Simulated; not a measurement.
# How long does CCSD(T) take for C5H16OSiSn?

C5H16OSiSn has 24 atoms, and is taken here as neutral and with spin multiplicity 1. A run at the CCSD(T)/def2-TZVP level (369 basis functions) finished in 19 s, on one NVIDIA H100 GPU and 2 threads of an AMD EPYC 7R13 (Zen 3), building on an earlier run. Every run below took under a minute.

Neighbour distances include: Sn–O 2.02 Å, Sn–C 2.16 Å, Si–O 1.68 Å, Si–C 1.89 to 1.90 Å. Single points, computed with an electronic-structure code. Settings: no search from other starts. Hardware for each run: one NVIDIA H100 GPU and 2 threads of an AMD EPYC 7R13 (Zen 3).

| Method | Basis | Energy (hartree) | Correlation energy (hartree) | HOMO–LUMO gap (eV) | Dipole (D) | Wall time | Notes |
| --- | --- | --- | --- | --- | --- | --- | --- |
| PBE-D4 | def2-TZVP (369 functions) | −778.88842 | – | 5.23 | – | 4.6 s | core potential; started from an earlier run |
| r²SCAN-D4 | def2-TZVP (369 functions) | −779.29720 | – | 5.89 | 1.80 | 4.5 s | core potential; started from an earlier run; also forces |
| HF | STO-3G (82 functions) | −6519.22672 | – | 17.52 | – | 2.3 s |  |
| CAM-B3LYP-D4 | def2-TZVP (369 functions) | −779.26169 | – | 9.78 | – | 4.8 s | core potential; started from an earlier run |
| PBE0-D4 | def2-TZVP (369 functions) | −778.96622 | – | 7.54 | – | 3.4 s | core potential; started from an earlier run |
| r²SCANh-D4 | def2-TZVP (369 functions) | −779.27276 | – | 6.73 | – | 3.3 s | core potential; started from an earlier run |
| RPA@PBE | def2-TZVP (369 functions) | −778.42977 | −2.51065 | – | – | 8.0 s | 15 frozen orbitals; core potential; started from an earlier run |
| CCSD(T) | def2-TZVP (369 functions) | −777.70387 | −1.68702 | – | – | 19 s | 15 frozen orbitals; core potential; started from an earlier run |

No ratio to PBE-D4/def2-TZVP is drawn for the higher levels, because of different settings or a start from an earlier run.

The CCSD(T)/def2-TZVP run was launched with `dft run in.yaml --threads 2 --pin off --events-out ev --progress --plain --max-ram 32768MiB --backend cuda --devices 0, --max-vram 18GiB`.

Each time is the wall time of a single run on a shared host, where other jobs can slow it. Other jobs may have used the GPU too. The times of the program are those of a development build of December 2026. Results belong to these settings; their convergence is not shown here.
